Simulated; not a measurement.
# The cost of calculations on Mg2Al5

Mg2Al5 has 7 atoms, and is taken here with a charge of +1 and with spin multiplicity 1. A run at the CCSD(T)/def2-TZVP level (249 basis functions) needed 1.7 min, on 4 threads of an Intel Xeon 6975P-C (Granite Rapids), building on an earlier run. Every run below took under five minutes.

Neighbour distances: Al–Al 2.53 to 2.78 Å, Mg–Al 2.68 to 3.03 Å. Single points, computed with an electronic-structure code. Settings: no search from other starts. Each run used 4 threads of an Intel Xeon 6975P-C (Granite Rapids).

| Method | Basis | Energy (hartree) | Correlation energy (hartree) | HOMO–LUMO gap (eV) | Wall time | Notes |
| --- | --- | --- | --- | --- | --- | --- |
| PBE-D4 | def2-TZVP (249 functions) | −1611.25143 | – | 0.55 | 2.6 s | started from an earlier run; also forces |
| r²SCAN-D4 | def2-TZVP (249 functions) | −1611.94788 | – | 0.68 | 4.3 s | started from an earlier run |
| HF | STO-3G (63 functions) | −1588.78508 | – | 5.54 | 0.30 s |  |
| BHLYP-D4 | def2-TZVP (249 functions) | −1612.10236 | – | 2.90 | 5.0 s | started from an earlier run |
| LC-ωPBE | def2-TZVP (249 functions) | −1611.46060 | – | 5.17 | 3.6 s | started from an earlier run |
| PBE0-D4 | def2-TZVP (249 functions) | −1611.37357 | – | 1.72 | 5.5 s | started from an earlier run |
| RPA@PBE | def2-TZVP (249 functions) | −1609.75142 | −1.27342 | – | 4.7 s | 27 frozen orbitals; started from an earlier run |
| CCSD(T) | def2-TZVP (249 functions) | −1609.41634 | −0.87205 | – | 1.7 min | 27 frozen orbitals; started from an earlier run |

No ratio to PBE-D4/def2-TZVP is drawn for the higher levels, since the runs differ in settings.

The CCSD(T)/def2-TZVP run was launched with `dft run in.yaml --threads 4 --pin off --events-out ev --progress --plain --max-ram 4787MiB`.

Times are wall-clock times, each measured once on a host shared with other jobs, which makes it rough. The program was a development build of December 2026, and later builds may differ in speed. The results hold for the settings shown, and need not be converged.
